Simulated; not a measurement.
# CH3OSSi at 3 levels of theory: results, times and hardware

CH3OSSi (SMILES [SiH3]OC#[S+]) has 7 atoms, and is taken here with a charge of +1 and with spin multiplicity 1. A run at the CCSD(T)/def2-TZVP level (154 basis functions) finished in 24 s, on 1 thread of an Intel Xeon Platinum 8488C (Sapphire Rapids). Every run below took under a minute.

Neighbour distances: C–S 1.53 Å, Si–O 1.85 Å, C–O 1.21 Å, Si–H 1.47 Å. Single points, computed with an electronic-structure code. Each run used 1 thread of an Intel Xeon Platinum 8488C (Sapphire Rapids).

| Method | Basis | Energy (hartree) | Correlation energy (hartree) | HOMO–LUMO gap (eV) | Wall time | Notes |
| --- | --- | --- | --- | --- | --- | --- |
| PBE0 | def2-TZVPD (193 functions) | −802.21243 | – | 7.24 | 6.6 s | also forces |
| CCSD(T) | def2-TZVP (154 functions) | −801.46355 | −0.70906 | – | 24 s | 12 frozen orbitals |

No ratio is drawn from the two times, since the runs differ in settings.

Another geometry was used too. Neighbour distances: C–S 1.52 Å, Si–O 1.79 Å, C–O 1.19 Å, Si–H 1.45 to 1.46 Å. Single point, computed with an electronic-structure code. Settings: def2-SVP (79 functions); no search from other starts. r²SCAN-D4 took 1.1 s on 1 thread of an Intel Xeon Platinum 8488C (Sapphire Rapids). Result: energy −802.11630 hartree.

The CCSD(T)/def2-TZVP run was launched with `dft run input.yaml --threads 1 --pin off --max-ram 2610MiB --events-out events.jsonl --progress --plain --runs-dir runs`.

Times are wall-clock times, each measured once on a shared host, where other jobs can slow it. The program was a development build of December 2026, and later builds may differ in speed. Unless noted, its times include a search for a lower state from other starts. The results hold for the settings shown, and need not be converged.
